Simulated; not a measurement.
# What r²SCAN and CCSD(T) cost for C4H8GaN

C4H8GaN (SMILES C=[C]1CC[NH][GaH]1) has 14 atoms, and is taken here as neutral and with spin multiplicity 1. A run at the CCSD(T)/def2-SVP level (142 basis functions) needed 33 s, on 4 threads of an Arm Neoverse V1. Every run below took under a minute.

Neighbour distances include: Ga–N 1.84 Å, Ga–C 1.97 Å, C–N 1.46 Å, C–C 1.34 to 1.55 Å. Single points, run with an electronic-structure code. Each one ran with 4 threads of an Arm Neoverse V1.
- MP2 (def2-TZVPP, 315 functions; 14 frozen orbitals): 9.0 s; energy −2134.98072 hartree, correlation energy −1.10177 hartree
- CCSD(T) (def2-SVP, 142 functions; 14 frozen orbitals): 33 s; energy −2134.40337 hartree, correlation energy −1.00604 hartree

No ratio is drawn from the two times, since the runs differ in settings.

Another geometry was used too. Neighbour distances include: Ga–N 1.82 Å, Ga–C 2.00 Å, C–N 1.47 Å, C–C 1.33 to 1.54 Å. Single point, computed with an electronic-structure code. Settings: def2-SVP (142 functions); no search from other starts. r²SCAN-D4 took 2.4 s on 4 threads of an Arm Neoverse V1. Result: energy −2136.28595 hartree.

The CCSD(T)/def2-SVP run was launched with `dft run input.yaml --threads 4 --pin off --max-ram 7830MiB --events-out events.jsonl --progress --plain --runs-dir runs`.

Each time is the wall time of a single run on a host shared with other jobs, which makes it rough. The times of the program are those of a development build of December 2026. Unless noted, its times include a search for a lower state from other starts. Results belong to these settings; their convergence is not shown here.
